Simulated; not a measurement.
# CH4AlClGa: results and run times by method

CH4AlClGa has 8 atoms, and is taken here as neutral and with spin multiplicity 2. A run at the r²SCAN-D4/def2-SVP level (102 basis functions) finished in 1.3 s, on 2 threads of an AMD EPYC 9R45 (Zen 5). Every run below took under ten seconds.

Neighbour distances: Ga–Cl 2.55 Å, Al–Cl 2.08 Å, Al–C 2.01 Å, C–H 1.09 Å. No bond of normal length joins CH3AlClGa and H, which come within 1.97 Å. Single points, run with an electronic-structure code. Settings: unrestricted. Each run used 2 threads of an AMD EPYC 9R45 (Zen 5).

| Method | Basis | Energy (hartree) | Wall time | Notes |
| --- | --- | --- | --- | --- |
| r²SCAN-D4 | def2-SVP (102 functions) | −2667.38621 | 1.3 s | no search from other starts |
| HF | STO-3G (45 functions) | −2634.29790 | 2.2 s |  |

No ratio is drawn from the two times, since the runs differ in settings. ⟨S²⟩ of the unrestricted determinant reaches 1.85, against 0.75 for a pure spin state.

The r²SCAN-D4/def2-SVP run was launched with `dft run input.yaml --threads 2 --pin off --max-ram 4350MiB --events-out events.jsonl --progress --plain --runs-dir runs`.

Each time is the wall time of a single run on a shared host, where other jobs can slow it. The times of the program are those of a development build of December 2026. Unless noted, its times include a search for a lower state from other starts. The results hold for the settings shown, and need not be converged.
